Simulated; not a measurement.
# Timings for SiC2N4: PBE, HSE06 and more

The system is a crystal of composition SiC2N4. A run at the HSE06 level (14 atoms, 4×6×4 k mesh) needed 2.7 min, on one NVIDIA H100 GPU and 2 threads of an AMD EPYC 7R13 (Zen 3). Every run below took under five minutes.

Cell: 14 atoms, space group Pm, edges of 6.803, 2.582 and 6.924 Å, angles of 90°, 120.5° and 90°, 7.48 Å³ per atom. Single points with forces, stress and bands on a path, run with an electronic-structure code. Settings: no spin polarisation. Each run used one NVIDIA H100 GPU and 2 threads of an AMD EPYC 7R13 (Zen 3).

| Method | Basis | k mesh | Gap (eV) | Pressure (GPa) | Largest force (eV/Å) | Wall time | Notes |
| --- | --- | --- | --- | --- | --- | --- | --- |
| PBE | PAW, 420 eV | 4×10×4 | 2.60 | 5.7 | 0.373 | 14 s | also fields on a grid |
| r²SCAN | PAW, 500 eV | 4×10×4 | 3.05 | 0.0 | 0.003 | 6.9 s |  |
| HSE06 | PAW, 420 eV | 4×6×4 | 4.01 | −4.1 | 0.364 | 2.7 min | also fields on a grid |
| PBE0 | PAW, 420 eV | 4×6×4 | 4.78 | −4.2 | 0.361 | 2.9 min | also fields on a grid |

No ratio to PBE is drawn for r²SCAN, HSE06 or PBE0, since the runs differ in settings.

Starting cell: 14 atoms, space group Pm, edges of 7.074, 2.611 and 6.721 Å, angles of 90°, 121° and 90°, 7.60 Å³ per atom. Relaxation of cell and atoms, computed with an electronic-structure code. Settings: plane waves to 500 eV with PAW; a 4×8×4 k mesh; no spin polarisation. r²SCAN took 34 s on one NVIDIA H100 GPU and 2 threads of an AMD EPYC 7R13 (Zen 3). Result: relaxed volume 7.50 Å³/atom, gap 2.86 eV.

Each time is the wall time of a single run on a shared host, where other jobs can slow it. Other jobs may have used the GPU too. The program was a development build of December 2026, and later builds may differ in speed. Gaps are read on the k mesh, which can miss the band edges. Results belong to these settings; their convergence is not shown here.
